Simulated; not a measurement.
How long does B3LYP take for BH5O2?

BH5O2 has 8 atoms, and is taken here as neutral and with spin multiplicity 1. A geometry optimisation at the B3LYP-D4/def2-SVP level (67 basis functions) took 39 s, on 1 thread of an Intel Xeon Platinum 8259CL (Cascade Lake).

Neighbour distances at the start: B–O 1.35 to 1.39 Å, O–H 0.96 to 0.97 Å, B–H 1.20 Å, H–H 0.72 Å. No bond of normal length joins BH3O2 and H2, which come within 2.22 Å. Geometry optimisation, run with an electronic-structure code. Settings: def2-SVP (67 functions). B3LYP-D4 took 39 s on 1 thread of an Intel Xeon Platinum 8259CL (Cascade Lake). Result: energy −178.25453 hartree, dipole 1.46 D.

Neighbour distances at the start: B–O 1.37 to 1.39 Å, O–H 0.97 Å, B–H 1.19 Å, H–H 0.71 Å. No bond of normal length joins BH3O2 and H2, which come within 2.22 Å. Geometry optimisation, computed with an electronic-structure code. Settings: 6-31G* (55 functions). r²SCAN-D4 took 36 s on 1 thread of an Arm Neoverse V2. Result: energy −178.25642 hartree, dipole 3.03 D.

The B3LYP-D4/def2-SVP run was launched with:
    dft run input.yaml --threads 1 --pin off --max-ram 2048MiB --backend cpu --events-out ev --progress --plain --runs-dir out

Each time is the wall time of a single run on a host shared with other jobs, which makes it rough. The program was a development build of December 2026, and later builds may differ in speed. Unless noted, its times include a search for a lower state from other starts. Results belong to these settings; their convergence is not shown here.
